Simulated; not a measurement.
CH8BNS: results and run times by method

CH8BNS has 12 atoms, and is taken here as neutral and with spin multiplicity 1. A run at the CCSD(T)/def2-TZVPP level (247 basis functions) took 82 s, on 4 threads of a virtual AMD Turin. Every run below took under five minutes.

Neighbour distances include: C–N 1.45 Å, B–N 1.38 Å, S–H 1.34 Å, N–H 1.01 Å. No bond of normal length joins CH6BN and H2S, which come within 2.55 Å. The geometry need not be a minimum. Single points, computed with an electronic-structure code. Each one ran with 4 threads of a virtual AMD Turin.

Method     Basis                       Energy (hartree)  Correlation energy (hartree)  HOMO–LUMO gap (eV)  Wall time  Notes
LDA        def2-TZVPP (247 functions)  −518.25475        –                             –                   1.3 s
PBE-D4     def2-TZVPP (247 functions)  −520.44916        –                             –                   2.0 s
B97M-V     def2-TZVPP (247 functions)  −520.69228        –                             –                   5.5 s
r²SCAN-D4  def2-TZVPP (247 functions)  −520.68749        –                             –                   2.8 s
HF         STO-3G (32 functions)       −513.35191        –                             –                   0.20 s
B3LYP-D4   def2-TZVPP (247 functions)  −520.84079        –                             –                   2.4 s
PBE0-D4    def2-TZVPP (247 functions)  −520.50332        –                             7.36                2.6 s
ωB97M-V    def2-TZVPP (247 functions)  −520.69592        –                             –                   5.0 s
PBE-QIDH   def2-TZVPP (247 functions)  −520.39672        –                             –                   4.3 s      8 frozen orbitals
MP2        def2-QZVPP (481 functions)  −520.03567        −0.74374                      –                   20 s       8 frozen orbitals
RPA@PBE    def2-TZVPP (247 functions)  −520.43588        −1.20445                      –                   3.9 s      8 frozen orbitals
CCSD(T)    def2-TZVPP (247 functions)  −520.05468        −0.78043                      –                   82 s       8 frozen orbitals

On like hardware and at like settings, PBE-QIDH/def2-TZVPP took about 2.2 times as long as PBE-D4/def2-TZVPP, RPA@PBE/def2-TZVPP about 2.0 times and CCSD(T)/def2-TZVPP about 41 times. No ratio to PBE-D4/def2-TZVPP is drawn for MP2/def2-QZVPP, since the runs differ in settings.

The CCSD(T)/def2-TZVPP run was launched with:
    dft run in.yaml --threads 4 --pin off --events-out ev --progress --plain --max-ram 9574MiB

Times are wall-clock times, each measured once on a shared host, where other jobs can slow it. The times of the program are those of a development build of December 2026. Unless noted, its times include a search for a lower state from other starts. The results hold for the settings shown, and need not be converged.
